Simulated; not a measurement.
# How long does r²SCAN take for CoB23O35?

The system is a supercell of composition CoB23O35 with a charge of −1 per cell. A run at the r²SCAN level (59 atoms, 1×1×1 shifted k mesh) needed 85 s, on 8 threads of an Intel Xeon at 2.5 GHz (Skylake/Cascade Lake). Every run below took under five minutes.

Cell: 59 atoms, edges of 11.257, 11.257 and 9.429 Å, angles of 131.3°, 131.3° and 84°, 9.29 Å³ per atom. Single points with forces, run with an electronic-structure code. Settings: spin-polarised; total moment held. Hardware for each run: 8 threads of an Intel Xeon at 2.5 GHz (Skylake/Cascade Lake).

| Method | Basis | k mesh | Gap (eV) | Largest force (eV/Å) | Net moment (μB) | Wall time | Notes |
| --- | --- | --- | --- | --- | --- | --- | --- |
| PBEsol | PAW (an earlier set), 420 eV | 2×2×2 shifted | 0.87 | 0.065 | 1.00 | 82 s | started from an earlier run; also populations, field gradients and analysis of states |
| r²SCAN | PAW (an earlier set), 500 eV | 1×1×1 shifted | 1.86 | – | 1.00 | 85 s |  |

No cost ratio is given, since the runs differ in settings.

The r²SCAN run was launched with `dft run input.yaml --threads 8 --pin off --max-ram 19783MiB --backend cpu --events-out ev --progress --plain --runs-dir out`.

Times are wall-clock times, each measured once on a shared host, where other jobs can slow it. The times of the program are those of a development build of December 2026. With spin, its times can include a search for a lower state. Gaps lie between the cell's highest filled and lowest empty level on the k mesh. The 1×1×1 and 2×2×2 meshes are coarse, and a denser one would cost more. Some runs may not have reached the lowest state. Results belong to these settings; their convergence is not shown here.
